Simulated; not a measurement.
# How long does r²SCAN take for Hf2Pb?

The system is a crystal of composition Hf2Pb. A relaxation of cell and atoms at the r²SCAN level (6 atoms, 12×12×6 k mesh) took 6.5 min, on 1 thread of an Intel Xeon Platinum 8259CL (Cascade Lake). Every run below took under ten minutes.

Starting cell: 6 atoms, space group P6_3/mmc, edges of 4.991, 4.991 and 5.927 Å, angles of 90°, 90° and 120°, 21.31 Å³ per atom. Relaxation of cell and atoms, computed with an electronic-structure code. Settings: plane waves to 500 eV with PAW; a 12×12×6 k mesh; no spin polarisation. r²SCAN took 6.5 min on 1 thread of an Intel Xeon Platinum 8259CL (Cascade Lake). Result: relaxed volume 22.16 Å³/atom, no gap.

Starting cell: 6 atoms, space group P6_3/mmc, edges of 4.951, 4.951 and 5.872 Å, angles of 90°, 90° and 120°, 20.78 Å³ per atom. Relaxation of cell and atoms, run with an electronic-structure code. Settings: plane waves to 420 eV with PAW; a 12×12×6 k mesh; no spin polarisation. PBEsol took 4.4 min on 1 thread of an Arm Neoverse V2. Result: relaxed volume 21.66 Å³/atom, no gap.

The r²SCAN run was launched with `dft run input.yaml --threads 1 --pin off --max-ram 2560MiB --backend cpu --events-out ev --progress --plain --runs-dir out`.

Times are wall-clock times, each measured once on a shared host, where other jobs can slow it. The times of the program are those of a development build of December 2026. The results hold for the settings shown, and need not be converged.
